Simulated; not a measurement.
How long does r²SCAN take for C2H7BMg?

C2H7BMg has 11 atoms, and is taken here as neutral and with spin multiplicity 1. A run at the r²SCAN-D4/def2-SVP level (95 basis functions) finished in 1.8 s, on 2 threads of an Arm Neoverse V1.

Neighbour distances include: Mg–C 2.42 to 2.57 Å, Mg–B 2.20 Å, C–C 1.33 Å, B–C 1.61 Å. Single points, computed with an electronic-structure code. Hardware for each run: 2 threads of an Arm Neoverse V1.

Method     Basis                    Energy (hartree)  Wall time  Notes
r²SCAN-D4  def2-SVP (95 functions)  −305.07047        1.8 s      no search from other starts
HF         STO-3G (31 functions)    −300.33233        0.14 s

No ratio is drawn from the two times, since the runs differ in settings.

The r²SCAN-D4/def2-SVP run was launched with:
    dft run input.yaml --threads 2 --pin off --max-ram 4350MiB --events-out events.jsonl --progress --plain --runs-dir runs

Times are wall-clock times, each measured once on a shared host, where other jobs can slow it. The program was a development build of December 2026, and later builds may differ in speed. Unless noted, its times include a search for a lower state from other starts. The results hold for the settings shown, and need not be converged.
